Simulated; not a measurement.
# Sn21AsH32: results and run times by method

Sn21AsH32 has 54 atoms, and is taken here as neutral and with spin multiplicity 2. A run at the PBE0-D4/def2-TZVP level (1290 basis functions) needed 27 s, on one NVIDIA H100 GPU and 11 threads of an AMD EPYC 7R13 (Zen 3). Every run below took under a minute.

Neighbour distances: Sn–Sn 2.79 to 2.87 Å, Sn–As 2.63 to 2.64 Å, Sn–H 1.72 to 1.74 Å. Single points, run with an electronic-structure code. Settings: def2-TZVP (1290 functions); unrestricted; no search from other starts; density fitting; core potential. Each one ran with one NVIDIA H100 GPU and 11 threads of an AMD EPYC 7R13 (Zen 3).

| Method | Energy (hartree) | Wall time | Notes |
| --- | --- | --- | --- |
| PBE-D4 | −6755.50753 | 15 s | started from an earlier run |
| r²SCAN-D4 | −6757.56330 | 16 s | started from an earlier run |
| PBE0-D4 | −6755.80562 | 27 s |  |

No ratio to PBE-D4 is drawn for r²SCAN-D4 or PBE0-D4, because of different settings or a start from an earlier run.

The PBE0-D4 run was launched with `dft run in.yaml --threads 11 --pin off --events-out ev --progress --plain --max-ram 174080MiB --backend cuda --devices 0, --max-vram 75GiB`.

Each time is the wall time of a single run on a host shared with other jobs, which makes it rough. The times of the program are those of a development build of December 2026. Results belong to these settings; their convergence is not shown here.
